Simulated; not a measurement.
What PBE and CCSDT(Q) cost for WN

WN has 2 atoms, and is taken here with a charge of +1 and with spin multiplicity 7, which need not be its ground state. A run at the CCSDT(Q)/def2-TZVPP level (87 basis functions) took 36 s, on one NVIDIA H100 GPU and 2 threads of an AMD EPYC 7R13 (Zen 3). Every run below took under five minutes.

Neighbour distances: W–N 1.68 Å. Single points, run with an electronic-structure code. Settings: core potential.

Method    Basis                       Energy (hartree)  Correlation energy (hartree)  Wall time  Hardware                                            Notes
PBE       def2-TZVPP (87 functions)   −121.21261        –                             12 s       1 thread, AMD EPYC 7R13 (Zen 3)                     unrestricted
r²SCAN    def2-TZVPP (87 functions)   −121.26161        –                             17 s       1 thread, AMD EPYC 7R13 (Zen 3)                     unrestricted
HF        def2-TZVPP (87 functions)   −120.40764        –                             3.5 s      1 thread, AMD EPYC 7R13 (Zen 3)                     unrestricted
B3LYP     def2-TZVPP (87 functions)   −121.25756        –                             10 s       1 thread, AMD EPYC 7R13 (Zen 3)                     unrestricted
HSE06     def2-TZVPP (87 functions)   −121.17467        –                             11 s       1 thread, AMD EPYC 7R13 (Zen 3)                     unrestricted
ωB97M-V   def2-TZVPP (87 functions)   −121.13502        –                             32 s       1 thread, AMD EPYC 7R13 (Zen 3)                     unrestricted
B2PLYP    def2-TZVPP (87 functions)   −121.00424        –                             12 s       1 thread, AMD EPYC 7R13 (Zen 3)                     5 frozen orbitals; unrestricted
MP2       def2-SVP (46 functions)     −120.48068        −0.16690                      3.5 s      1 thread, Arm Neoverse V2                           5 frozen orbitals; restricted open-shell
RPA@PBE   def2-TZVPP (87 functions)   −120.79263        −0.41024                      16 s       1 thread, AMD EPYC 7R13 (Zen 3)                     5 frozen orbitals; unrestricted
CCSD(T)   def2-TZVPP (87 functions)   −120.65161        −0.24396                      34 s       1 thread, AMD EPYC 7R13 (Zen 3)                     5 frozen orbitals; unrestricted
CCSD(T)   def2-QZVPP (138 functions)  −120.66956        −0.25771                      83 s       1 × NVIDIA H100 + 2 threads, AMD EPYC 7R13 (Zen 3)  5 frozen orbitals; unrestricted
CCSDT(Q)  def2-TZVPP (87 functions)   −120.66067        −0.25302                      36 s       1 × NVIDIA H100 + 2 threads, AMD EPYC 7R13 (Zen 3)  5 frozen orbitals; unrestricted

No ratio to PBE/def2-TZVPP is drawn for the higher levels, because of different hardware or settings or searches for a lower state. CCSDT(Q)/def2-TZVPP lies 9.06 millihartree below CCSD(T)/def2-TZVPP.

Another geometry was used too. Neighbour distances: W–N 1.84 Å. Single points, computed with an electronic-structure code. Settings: def2-QZVPP (138 functions); unrestricted; core potential. Each one ran with one NVIDIA H100 GPU and 2 threads of an AMD EPYC 7R13 (Zen 3).

Method  Energy (hartree)  Wall time  Notes
PBE     −121.26539        5.0 s
B97M-V  −121.28481        22 s
PBE0    −121.22831        3.4 s
B2PLYP  −121.06052        5.5 s      5 frozen orbitals

No ratio to PBE is drawn for B97M-V, PBE0 or B2PLYP, because of searches for a lower state.

The CCSDT(Q)/def2-TZVPP run was launched with:
    dft run in.yaml --threads 2 --pin off --events-out ev --progress --plain --max-ram 23808MiB --backend cuda --devices 0, --max-vram 18GiB

Each time is the wall time of a single run on a shared host, where other jobs can slow it. Other jobs may have used the GPU too. The times of the program are those of a development build of December 2026. Unless noted, its times include a search for a lower state from other starts. Results belong to these settings; their convergence is not shown here.
